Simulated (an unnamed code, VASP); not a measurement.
# The cost of calculations on CaTlBr3

The system is a crystal of composition CaTlBr3. A relaxation of cell and atoms at the r²SCAN+rVV10 level (10 atoms, 6×6×4 k mesh) finished in 2.3 min in the unnamed code, on 4 threads of an Intel Xeon at 2.5 GHz (Skylake/Cascade Lake).

Starting cell: 10 atoms, space group P6_3/mmc, edges of 8.465, 8.465 and 5.235 Å, angles of 90°, 90° and 120°, 32.49 Å³ per atom. Relaxation of cell and atoms, run with the unnamed code. Settings: plane waves to 500 eV with PAW; a 6×6×4 k mesh; no spin polarisation. r²SCAN+rVV10 took 2.3 min on 4 threads of an Intel Xeon at 2.5 GHz (Skylake/Cascade Lake). Result: relaxed volume 33.18 Å³/atom, gap 0.53 eV.

The cell is the same as at the start above. Single point with forces and stress, computed with VASP 6.6.1. Settings: plane waves to 500 eV with PAW (Br, Ca_sv, Tl_d); a 6×6×6 k mesh; no spin polarisation; PBEsol. Result: gap 0.30 eV, pressure 0.0 GPa.

The r²SCAN+rVV10 run was launched with `dft run input.yaml --threads 4 --pin off --max-ram 4608MiB --backend cpu --events-out ev --progress --plain --runs-dir out`.

Times are wall-clock times, each measured once on a shared host, where other jobs can slow it. The times of the unnamed code are those of a development build of December 2026. Gaps are read on the k mesh, which can miss the band edges. Results belong to these settings; their convergence is not shown here.
